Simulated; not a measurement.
# Timings for C16H19BN2O2: PBE, PBE0 and more

C16H19BN2O2 (SMILES OB(O)CCCCc1ccc(N=Nc2ccccc2)cc1) has 40 atoms, and is taken here as neutral and with spin multiplicity 3, which need not be its ground state. A run at the PBE0-D4/def2-TZVP level (765 basis functions) needed 11 s, on one NVIDIA H100 GPU and 2 threads of an AMD EPYC 7R13 (Zen 3). Every run below took under a minute.

Neighbour distances include: N–N 1.27 Å, B–O 1.38 Å, C–N 1.41 Å, C–C 1.39 to 1.54 Å. Single points, run with an electronic-structure code. Settings: unrestricted; no search from other starts. Each one ran with one NVIDIA H100 GPU and 2 threads of an AMD EPYC 7R13 (Zen 3).
- BLYP-D4 (6-31G, 227 functions; also forces): 8.0 s; energy −905.44851 hartree, dipole 3.79 D
- PBE-D4 (def2-TZVP, 765 functions; density fitting; started from an earlier run): 13 s; energy −905.20441 hartree
- PBE0-D4 (def2-TZVP, 765 functions; density fitting): 11 s; energy −905.26080 hartree

No ratio to PBE-D4/def2-TZVP is drawn for PBE0-D4/def2-TZVP, since the runs differ in settings. A busy host probably lengthened the runs of BLYP-D4/6-31G and PBE-D4/def2-TZVP.

The PBE0-D4/def2-TZVP run was launched with `dft run in.yaml --threads 2 --pin off --events-out ev --progress --plain --max-ram 22528MiB --backend cuda --devices 0, --max-vram 18GiB`.

Times are wall-clock times, each measured once on a shared host, where other jobs can slow it. Other jobs may have used the GPU too. The program was a development build of December 2026, and later builds may differ in speed. Results belong to these settings; their convergence is not shown here.
